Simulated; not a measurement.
Timings for C8H24N4Ti: r²SCAN and ωB97M-V

C8H24N4Ti has 37 atoms, and is taken here as neutral and with spin multiplicity 1. A run at the ωB97M-V/def2-TZVPP level (772 basis functions) took 6.0 s, on one NVIDIA H100 GPU and 11 threads of an AMD EPYC 7R13 (Zen 3). Every run below took under a minute.

Neighbour distances at the start: Ti–N 1.86 Å, Ti–C 2.79 to 2.94 Å, C–N 1.44 Å, C–H 1.09 to 1.11 Å. Geometry optimisation, computed with an electronic-structure code. Settings: def2-SVP (319 functions); no search from other starts. r²SCAN-D4 took 43 s on one NVIDIA H100 GPU and 2 threads of an AMD EPYC 7R13 (Zen 3). Result: energy −1387.02358 hartree, HOMO–LUMO gap 3.42 eV.

Another geometry was used too. Neighbour distances: Ti–N 1.86 Å, Ti–C 2.78 to 2.93 Å, C–N 1.44 Å, C–H 1.09 to 1.11 Å. Single point with forces, run with an electronic-structure code. Settings: def2-TZVPP (772 functions). ωB97M-V took 6.0 s on one NVIDIA H100 GPU and 11 threads of an AMD EPYC 7R13 (Zen 3). Result: energy −1387.69829 hartree.

The r²SCAN-D4/def2-SVP run was launched with:
    dft run in.yaml --threads 2 --pin off --events-out ev --progress --plain --max-ram 22528MiB --backend cuda --devices 0, --max-vram 18GiB

Times are wall-clock times, each measured once on a host shared with other jobs, which makes it rough. Other jobs may have used the GPU too. The program was a development build of December 2026, and later builds may differ in speed. Unless noted, its times include a search for a lower state from other starts. The results hold for the settings shown, and need not be converged.
